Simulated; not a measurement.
# What HF and r²SCAN cost for MgBO2Br

MgBO2Br has 5 atoms, and is taken here as neutral and with spin multiplicity 1. A run at the r²SCAN-D4/def2-SVP level (92 basis functions) took 1.7 s, on 1 thread of an Intel Xeon 6975P-C (Granite Rapids). Every run below took under ten seconds.

Neighbour distances: B–Br 1.87 Å, Mg–O 1.84 Å, Mg–B 2.13 Å, B–O 1.34 Å. Single points, computed with an electronic-structure code. Hardware for each run: 1 thread of an Intel Xeon 6975P-C (Granite Rapids).
- r²SCAN-D4 (def2-SVP, 92 functions; no search from other starts): 1.7 s; energy −2949.04298 hartree
- HF (STO-3G, 42 functions): 0.36 s; energy −2914.00260 hartree

No cost ratio is given, since the runs differ in settings.

The r²SCAN-D4/def2-SVP run was launched with `dft run input.yaml --threads 1 --pin off --max-ram 2610MiB --events-out events.jsonl --progress --plain --runs-dir runs`.

Each time is the wall time of a single run on a shared host, where other jobs can slow it. The program was a development build of December 2026, and later builds may differ in speed. Unless noted, its times include a search for a lower state from other starts. The results hold for the settings shown, and need not be converged.
